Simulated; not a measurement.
# The cost of calculations on C5H6BClO

C5H6BClO (SMILES ClBC1C=COC=C1) has 14 atoms, and is taken here as neutral and with spin multiplicity 1. A run at the CCSD(T)/def2-SVP level (146 basis functions) took 37 s, on 4 threads of an Arm Neoverse V1. Every run below took under a minute.

Neighbour distances include: B–Cl 1.78 Å, C–O 1.36 to 1.39 Å, C–C 1.34 to 1.53 Å, B–C 1.57 Å. Single points, run with an electronic-structure code. Each one ran with 4 threads of an Arm Neoverse V1.

| Method | Basis | Energy (hartree) | Correlation energy (hartree) | HOMO–LUMO gap (eV) | Dipole (D) | Wall time | Notes |
| --- | --- | --- | --- | --- | --- | --- | --- |
| PBE0 | def2-SVPD (218 functions) | −753.56779 | – | 4.85 | 1.99 | 7.2 s | also forces |
| MP2 | def2-TZVPP (343 functions) | −753.29659 | −1.31617 | – | – | 12 s | 12 frozen orbitals |
| CCSD(T) | def2-SVP (146 functions) | −752.65426 | −1.15666 | – | – | 37 s | 12 frozen orbitals |

No ratio to PBE0/def2-SVPD is drawn for MP2/def2-TZVPP or CCSD(T)/def2-SVP, since the runs differ in settings.

Another geometry was used too. Neighbour distances include: B–Cl 1.69 Å, C–O 1.37 Å, C–C 1.32 to 1.52 Å, B–C 1.60 Å. Single point, computed with an electronic-structure code. Settings: def2-SVP (146 functions); no search from other starts. r²SCAN-D4 took 2.6 s on 4 threads of an Arm Neoverse V1. Result: energy −753.83806 hartree.

The CCSD(T)/def2-SVP run was launched with `dft run input.yaml --threads 4 --pin off --max-ram 7830MiB --events-out events.jsonl --progress --plain --runs-dir runs`.

Each time is the wall time of a single run on a shared host, where other jobs can slow it. The program was a development build of December 2026, and later builds may differ in speed. Unless noted, its times include a search for a lower state from other starts. Results belong to these settings; their convergence is not shown here.
